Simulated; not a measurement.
# C2H3BSn at 2 levels of theory: results, times and hardware

C2H3BSn has 7 atoms, and is taken here as neutral and with spin multiplicity 1. A run at the r²SCAN-D4/def2-SVP level (83 basis functions) needed 1.2 s, on 2 threads of an Arm Neoverse V2.

Neighbour distances include: Sn–C 2.16 Å, C–C 1.37 Å, B–C 1.46 to 1.52 Å, Sn–H 1.81 Å. Single points, computed with an electronic-structure code. Each run used 2 threads of an Arm Neoverse V2.

| Method | Basis | Energy (hartree) | Wall time | Notes |
| --- | --- | --- | --- | --- |
| r²SCAN-D4 | def2-SVP (83 functions) | −317.00675 | 1.2 s | no search from other starts; core potential |
| HF | STO-3G (45 functions) | −6064.11228 | 0.30 s |  |

No ratio is drawn from the two times, since the runs differ in settings.

The r²SCAN-D4/def2-SVP run was launched with `dft run input.yaml --threads 2 --pin off --max-ram 4350MiB --events-out events.jsonl --progress --plain --runs-dir runs`.

Times are wall-clock times, each measured once on a host shared with other jobs, which makes it rough. The program was a development build of December 2026, and later builds may differ in speed. Unless noted, its times include a search for a lower state from other starts. Results belong to these settings; their convergence is not shown here.
